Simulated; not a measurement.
CoIn: results and run times by method

The system is a crystal of composition CoIn. A run at the r²SCAN level (6 atoms, 9×9×8 k mesh) needed 23 s, on 2 threads of an Intel Xeon at 2.7 GHz. Every run below took under a minute.

Cell: 6 atoms, space group P6/mmm, edges of 5.189, 5.189 and 4.267 Å, angles of 90°, 90° and 120°, 16.58 Å³ per atom. Single points with forces, stress and bands on a path, run with an electronic-structure code. Settings: a 9×9×8 k mesh; no spin polarisation. Hardware for each run: 2 threads of an Intel Xeon at 2.7 GHz.

Method  Basis        Gap (eV)  Pressure (GPa)  Wall time  Notes
PBEsol  PAW, 420 eV  none      0.0             19 s       also fields on a grid
r²SCAN  PAW, 500 eV  none      1.9             23 s

No cost ratio is given, since the runs differ in settings.

The r²SCAN run was launched with:
    dft run input.yaml --threads 2 --pin off --max-ram 5120MiB --backend cpu --events-out ev --progress --plain --runs-dir out

Times are wall-clock times, each measured once on a host shared with other jobs, which makes it rough. The program was a development build of December 2026, and later builds may differ in speed. The results hold for the settings shown, and need not be converged.
